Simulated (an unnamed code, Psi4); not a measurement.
MgHS: results and run times by method

MgHS has 3 atoms, and is taken here with a charge of −1 and with spin multiplicity 1. A run at the PBE0/def2-TZVPPD level (103 basis functions) finished in Psi4, on 1 thread of an Intel Xeon Platinum 8488C (Sapphire Rapids).

Neighbour distances: Mg–S 2.33 Å, S–H 1.35 Å. Single points, computed with the unnamed code. Settings: STO-3G (19 functions). Each run used 1 thread of an Arm Neoverse V1.

Method    Energy (hartree)  Correlation energy (hartree)  Wall time  Notes
PBE       −591.29907        –                             0.95 s
revPBE    −591.49555        –                             0.97 s
r²SCAN    −591.56983        –                             2.4 s
HF        −590.52728        –                             0.10 s
B3LYP     −591.63697        –                             0.93 s
HSE06     −591.37787        –                             1.1 s
ωB97M-V   −591.68752        –                             14 s
B2PLYP    −591.33746        –                             1.1 s      6 frozen orbitals
MP2       −590.57982        −0.05254                      0.12 s     6 frozen orbitals
RPA@PBE   −590.64606        −0.12895                      1.3 s      6 frozen orbitals
CCSD(T)   −590.60014        −0.07286                      0.22 s     6 frozen orbitals
CCSDT     −590.60013        −0.07285                      0.44 s     6 frozen orbitals
CCSDT(Q)  −590.60016        −0.07288                      0.66 s     6 frozen orbitals
CCSDTQ    −590.60016        −0.07288                      14 s       6 frozen orbitals
full CI   −590.60016        –                             1.0 s      6 frozen orbitals

At the same numerical settings on the same kind of machine, B2PLYP took about 0.47 times as long as r²SCAN, RPA@PBE about 0.54 times and full CI about 0.43 times. A ratio under one can come from fewer iterations or a quieter host. No ratio to r²SCAN is drawn for some of the others, because of different settings or a very short run.

The geometry is the same as above. Single points, computed with Psi4 1.11. Settings: def2-TZVPPD (103 functions). Each one ran with 1 thread of an Intel Xeon Platinum 8488C (Sapphire Rapids).

Method  Energy (hartree)  HOMO–LUMO gap (eV)  Notes
PBE     −598.64711        1.71                also forces
M06-L   −598.92254        2.01
PBE0    −598.69799        2.74

The highest filled level lies above zero in at least one run, where the extra charge is then held only by the finite basis.

The PBE0/def2-TZVPPD run was launched with:
    python run.py

Each time is the wall time of a single run on a host shared with other jobs, which makes it rough. The unnamed code was a development build of December 2026, and later builds may differ in speed. Unless noted, its times include a search for a lower state from other starts. The results hold for the settings shown, and need not be converged.
